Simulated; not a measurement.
# Timings for Pt2Si: PBE, RPA@PBE and more

Pt2Si has 3 atoms, and is taken here as neutral and with spin multiplicity 3, which need not be its ground state. A run at the RPA@PBE/def2-TZVP level (117 basis functions) needed 3.7 s, on 4 threads of an Arm Neoverse V1, building on an earlier run. Every run below took under a minute.

Neighbour distances: Pt–Pt 2.84 Å, Pt–Si 2.14 Å. Single points, computed with an electronic-structure code. Settings: def2-TZVP (117 functions); unrestricted; core potential; started from an earlier run. Each run used 4 threads of an Arm Neoverse V1.

| Method | Energy (hartree) | Correlation energy (hartree) | Wall time | Notes |
| --- | --- | --- | --- | --- |
| PBE-D4 | −528.16353 | – | 4.3 s | no search from other starts |
| revPBE-D4 | −528.33750 | – | 3.4 s | no search from other starts |
| B97M-V | −528.07823 | – | 9.5 s | no search from other starts |
| r²SCAN-D4 | −528.28022 | – | 6.0 s | no search from other starts |
| HF | −525.74698 | – | 1.7 s | no search from other starts |
| PBE0-D4 | −528.05645 | – | 4.9 s |  |
| ωB97M-V | −527.97028 | – | 32 s | no search from other starts |
| PBE-QIDH | −527.59706 | – | 6.0 s | 5 frozen orbitals; no search from other starts |
| RPA@PBE | −527.00858 | −1.33712 | 3.7 s | 5 frozen orbitals; no search from other starts |

No ratio to PBE-D4 is drawn for the higher levels, because of different settings or a start from an earlier run. ⟨S²⟩ of the unrestricted determinant reaches 2.16, against 2.00 for a pure spin state.

The RPA@PBE run was launched with `dft run in.yaml --threads 4 --pin off --events-out ev --progress --plain --max-ram 3916MiB`.

Each time is the wall time of a single run on a host shared with other jobs, which makes it rough. The times of the program are those of a development build of December 2026. Unless noted, its times include a search for a lower state from other starts. Results belong to these settings; their convergence is not shown here.
